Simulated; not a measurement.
# What PBE and CCSD(T) cost for SiHSO

SiHSO has 4 atoms, and is taken here as neutral and with spin multiplicity 2. A run at the CCSD(T)/def2-TZVPP level (129 basis functions) finished in 26 s, on 2 threads of an Arm Neoverse V2.

Neighbour distances: Si–S 1.96 Å, Si–O 1.63 Å, O–H 0.96 Å. Single points, computed with an electronic-structure code. Settings: def2-TZVPP (129 functions); unrestricted. Each one ran with 2 threads of an Arm Neoverse V2.

| Method | Energy (hartree) | Correlation energy (hartree) | Wall time | Notes |
| --- | --- | --- | --- | --- |
| PBE-D4 | −763.20445 | – | 2.0 s |  |
| r²SCAN-D4 | −763.50799 | – | 4.4 s |  |
| B3LYP-D4 | −763.63498 | – | 2.4 s |  |
| PBE0-D4 | −763.25569 | – | 2.6 s |  |
| ωB97M-V | −763.53240 | – | 8.5 s |  |
| CCSD(T) | −762.54421 | −0.54255 | 26 s | 11 frozen orbitals |

No ratio to PBE-D4 is drawn for the higher levels, because of different settings or searches for a lower state.

The CCSD(T) run was launched with `dft run in.yaml --threads 2 --pin off --events-out ev --progress --plain --max-ram 4352MiB`.

Times are wall-clock times, each measured once on a shared host, where other jobs can slow it. The program was a development build of December 2026, and later builds may differ in speed. Unless noted, its times include a search for a lower state from other starts. Results belong to these settings; their convergence is not shown here.
